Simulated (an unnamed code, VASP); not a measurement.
# Timings for AuCu: PBE, B3LYP and more

The system is a crystal of composition AuCu. A relaxation of cell and atoms at the B3LYP level (2 atoms, 5×5×4 k mesh) finished in 61 s in the unnamed code, on one NVIDIA H100 GPU and 2 threads of an AMD EPYC 7R13 (Zen 3).

Starting cell: 2 atoms, space group P4/mmm, edges of 2.811, 2.811 and 3.685 Å, angles of 90°, 14.56 Å³ per atom. Relaxations of cell and atoms, computed with the unnamed code. Settings: no spin polarisation.

| Method | Basis | k mesh | Relaxed volume (Å³/atom) | Gap (eV) | Wall time | Hardware | Notes |
| --- | --- | --- | --- | --- | --- | --- | --- |
| PBE | PAW, 420 eV | 9×9×7 | 14.99 | none | 13 s | 2 threads, Intel Xeon at 2.5 GHz (Skylake/Cascade Lake) |  |
| r²SCAN | PAW, 500 eV | 9×9×7 | 14.51 | none | 20 s | 2 threads, Arm Neoverse V1 | also fields on a grid |
| HF | PAW, 420 eV | 5×5×4 | 17.45 | none | 1.9 min | 1 × NVIDIA H100 + 2 threads, AMD EPYC 7R13 (Zen 3) | also fields on a grid |
| B3LYP | PAW, 420 eV | 5×5×4 | 15.65 | none | 61 s | 1 × NVIDIA H100 + 2 threads, AMD EPYC 7R13 (Zen 3) | also fields on a grid |
| HSE06 | PAW, 420 eV | 5×5×4 | 14.74 | none | 35 s | 1 × NVIDIA H100 + 2 threads, AMD EPYC 7R13 (Zen 3) |  |
| PBE0 | PAW, 420 eV | 5×5×4 | 14.75 | none | 36 s | 1 × NVIDIA H100 + 2 threads, AMD EPYC 7R13 (Zen 3) |  |

No ratio to PBE is drawn for the higher levels, since the runs differ in hardware and settings.

The cell is the same as at the start above. Single points with forces and stress, computed with VASP 6.6.1. Settings: plane waves to 520 eV with PAW (Au, Cu); no spin polarisation.

| Method | k mesh | Gap (eV) | Pressure (GPa) | Largest force (eV/Å) | Hardware | Notes |
| --- | --- | --- | --- | --- | --- | --- |
| PBE | 6×6×5 | none | 4.7 | 0.007 | 1 MPI rank, Intel Xeon Platinum 8259CL (Cascade Lake) | also fields on a grid |
| r²SCAN | 9×9×7 | none | 0.0 | 0.000 | 1 MPI rank, Intel Xeon 6975P-C (Granite Rapids) | also fields on a grid |
| HF | 5×5×4 | none | 19.6 | 0.000 | 1 MPI rank, virtual AMD Turin |  |
| r²SCANh | 5×5×4 | none | −0.7 | 0.000 | 1 MPI rank, virtual AMD Turin |  |

Each step of the r²SCANh run was launched with `mpirun -np 1 vasp_std > vasp.out`.

Times are wall-clock times, each measured once on a host shared with other jobs, which makes it rough. Other jobs may have used the GPU too. The unnamed code was a development build of December 2026, and later builds may differ in speed. The results hold for the settings shown, and need not be converged.
